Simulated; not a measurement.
# What HF and r²SCAN cost for C3H9FGe2

C3H9FGe2 (SMILES F[C]1([GeH2][GeH3])CC1) has 15 atoms, and is taken here as neutral and with spin multiplicity 1. A run at the r²SCAN-D4/def2-SVP level (165 basis functions) took 3.6 s, on 2 threads of an Intel Xeon at 2.7 GHz.

Neighbour distances include: Ge–Ge 2.38 Å, Ge–C 1.96 Å, C–F 1.38 Å, C–C 1.49 to 1.50 Å. Single points, computed with an electronic-structure code. Each run used 2 threads of an Intel Xeon at 2.7 GHz.

| Method | Basis | Energy (hartree) | Wall time | Notes |
| --- | --- | --- | --- | --- |
| r²SCAN-D4 | def2-SVP (165 functions) | −4372.72531 | 3.6 s | no search from other starts |
| HF | STO-3G (65 functions) | −4319.02642 | 0.83 s |  |

No ratio is drawn from the two times, since the runs differ in settings.

The r²SCAN-D4/def2-SVP run was launched with `dft run input.yaml --threads 2 --pin off --max-ram 5220MiB --events-out events.jsonl --progress --plain --runs-dir runs`.

Each time is the wall time of a single run on a shared host, where other jobs can slow it. The program was a development build of December 2026, and later builds may differ in speed. Unless noted, its times include a search for a lower state from other starts. Results belong to these settings; their convergence is not shown here.
